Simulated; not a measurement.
The cost of calculations on TiTaGe4

The system is a crystal of composition TiTaGe4. A run at the r²SCAN level (6 atoms, 10×10×10 k mesh) finished in 8.2 min, on 1 thread of an Intel Xeon Platinum 8259CL (Cascade Lake).

Cell: 6 atoms, space group F222, edges of 6.212, 5.108 and 5.036 Å, angles of 75.5°, 52.8° and 51.7°, 16.31 Å³ per atom. Single points with forces and stress, run with an electronic-structure code. Settings: no spin polarisation.

Method  Basis        k mesh    Gap (eV)  Pressure (GPa)  Largest force (eV/Å)  Wall time  Hardware                                             Notes
PBE     PAW, 420 eV  4×4×4     none      −0.2            0.082                 1.2 s      4 threads, Intel Xeon Gold 6455B (Sapphire Rapids)
r²SCAN  PAW, 500 eV  10×10×10  none      −3.1            0.071                 8.2 min    1 thread, Intel Xeon Platinum 8259CL (Cascade Lake)  also bands on a path, DOS, Bader charges, populations and fields on a grid

No cost ratio is given, since the runs differ in hardware and settings.

The r²SCAN run was launched with:
    dft run input.yaml --threads 1 --pin off --max-ram 2560MiB --backend cpu --events-out ev --progress --plain --runs-dir out

Times are wall-clock times, each measured once on a host shared with other jobs, which makes it rough. The program was a development build of December 2026, and later builds may differ in speed. Results belong to these settings; their convergence is not shown here.
